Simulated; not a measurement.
GaSi2H4: results and run times by method

GaSi2H4 (SMILES [Ga-5].[H+].[H+].[H+].[H+].[Si][Si]) has 7 atoms, and is taken here with a charge of −1 and with spin multiplicity 1. A run at the r²SCAN-D4/def2-SVPD level (118 basis functions) took 2.1 s, on 2 threads of an Intel Xeon Platinum 8259CL (Cascade Lake).

Neighbour distances: Si–Si 2.22 Å. No bond of normal length joins its 6 pieces, which come within 2.01 Å. Single points, computed with an electronic-structure code. Each one ran with 2 threads of an Intel Xeon Platinum 8259CL (Cascade Lake).

Method     Basis                      Energy (hartree)  HOMO–LUMO gap (eV)  Wall time  Notes
r²SCAN-D4  def2-SVPD (118 functions)  −2505.60961       1.97                2.1 s      no search from other starts
HF         STO-3G (40 functions)      −2473.79830       –                   1.4 s

No ratio is drawn from the two times, since the runs differ in settings.

The r²SCAN-D4/def2-SVPD run was launched with:
    dft run input.yaml --threads 2 --pin off --max-ram 4350MiB --events-out events.jsonl --progress --plain --runs-dir runs

Times are wall-clock times, each measured once on a shared host, where other jobs can slow it. The program was a development build of December 2026, and later builds may differ in speed. Unless noted, its times include a search for a lower state from other starts. Results belong to these settings; their convergence is not shown here.
